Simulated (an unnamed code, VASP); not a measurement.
# K2SrH4: results and run times by method

The system is a crystal of composition K2SrH4. A relaxation of cell and atoms at the r²SCAN+rVV10 level (7 atoms, 8×8×8 k mesh) finished in 74 s in the unnamed code, on 4 threads of an Arm Neoverse V1.

Starting cell: 7 atoms, space group I4/mmm, edges of 7.872 Å, angles of 145.6°, 145.6° and 49.4°, 22.12 Å³ per atom. Relaxation of cell and atoms, run with the unnamed code. Further output: fields on a grid. Settings: plane waves to 500 eV with PAW; an 8×8×8 k mesh; no spin polarisation. r²SCAN+rVV10 took 74 s on 4 threads of an Arm Neoverse V1. Result: relaxed volume 22.36 Å³/atom, gap 3.30 eV.

Starting cell: 7 atoms, space group I4/mmm, edges of 6.718 Å, angles of 134.4°, 134.4° and 66.5°, 21.78 Å³ per atom. Relaxation of cell and atoms, computed with VASP 6.6.1. Settings: plane waves to 500 eV with PAW (H, K_sv, Sr_sv); a 6×6×6 k mesh; no spin polarisation; PBEsol. Result: relaxed volume 22.61 Å³/atom, gap 3.01 eV.

The r²SCAN+rVV10 run was launched with `dft run input.yaml --threads 4 --pin off --max-ram 4608MiB --backend cpu --events-out ev --progress --plain --runs-dir out`.

Each time is the wall time of a single run on a host shared with other jobs, which makes it rough. The times of the unnamed code are those of a development build of December 2026. Gaps are read on the k mesh, which can miss the band edges. The results hold for the settings shown, and need not be converged.
